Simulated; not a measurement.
# C5H5FO: results and run times by method

C5H5FO (SMILES C=C(C=O)C=CF) has 12 atoms, and is taken here as neutral and with spin multiplicity 1. A run at the r²SCAN-D4/def2-SVP level (123 basis functions) finished in 1.2 s, on 2 threads of an Intel Xeon 6975P-C (Granite Rapids). Every run below took under ten seconds.

Neighbour distances: C–F 1.34 Å, C–O 1.20 Å, C–C 1.33 to 1.48 Å, C–H 1.08 to 1.10 Å. Single points, run with an electronic-structure code. Each run used 2 threads of an Intel Xeon 6975P-C (Granite Rapids).

| Method | Basis | Energy (hartree) | HOMO–LUMO gap (eV) | Wall time | Notes |
| --- | --- | --- | --- | --- | --- |
| r²SCAN-D4 | def2-SVP (123 functions) | −368.06983 | 3.38 | 1.2 s | no search from other starts |
| HF | STO-3G (40 functions) | −361.69845 | – | 0.18 s |  |

No ratio is drawn from the two times, since the runs differ in settings.

The r²SCAN-D4/def2-SVP run was launched with `dft run input.yaml --threads 2 --pin off --max-ram 5220MiB --events-out events.jsonl --progress --plain --runs-dir runs`.

Each time is the wall time of a single run on a host shared with other jobs, which makes it rough. The program was a development build of December 2026, and later builds may differ in speed. Unless noted, its times include a search for a lower state from other starts. The results hold for the settings shown, and need not be converged.
